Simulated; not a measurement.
# C2BeN2 at 4 levels of theory: results, times and hardware

C2BeN2 has 5 atoms, and is taken here with a charge of +1 and with spin multiplicity 2. A run at the CCSD(T)/def2-TZVPP level (143 basis functions) finished in 68 s, on 4 threads of an Arm Neoverse V1, building on an earlier run.

Neighbour distances: C–N 1.15 Å, Be–C 1.64 Å. Single points, computed with an electronic-structure code. Settings: unrestricted; no search from other starts; started from an earlier run. Each run used 4 threads of an Arm Neoverse V1.

| Method | Basis | Energy (hartree) | Correlation energy (hartree) | Wall time | Notes |
| --- | --- | --- | --- | --- | --- |
| PBE-D4 | def2-TZVP (143 functions) | −199.82592 | – | 3.9 s |  |
| r²SCAN-D4 | def2-TZVP (143 functions) | −199.95307 | – | 11 s |  |
| PBE0-D4 | def2-TZVP (143 functions) | −199.80787 | – | 3.8 s |  |
| CCSD(T) | def2-TZVPP (143 functions) | −199.63572 | −0.70629 | 68 s | 4 frozen orbitals |

No ratio to PBE-D4/def2-TZVP is drawn for r²SCAN-D4/def2-TZVP, PBE0-D4/def2-TZVP or CCSD(T)/def2-TZVPP, because of different settings or a start from an earlier run.

The CCSD(T)/def2-TZVPP run was launched with `dft run in.yaml --threads 4 --pin off --events-out ev --progress --plain --max-ram 3916MiB`.

Each time is the wall time of a single run on a host shared with other jobs, which makes it rough. The program was a development build of December 2026, and later builds may differ in speed. Results belong to these settings; their convergence is not shown here.
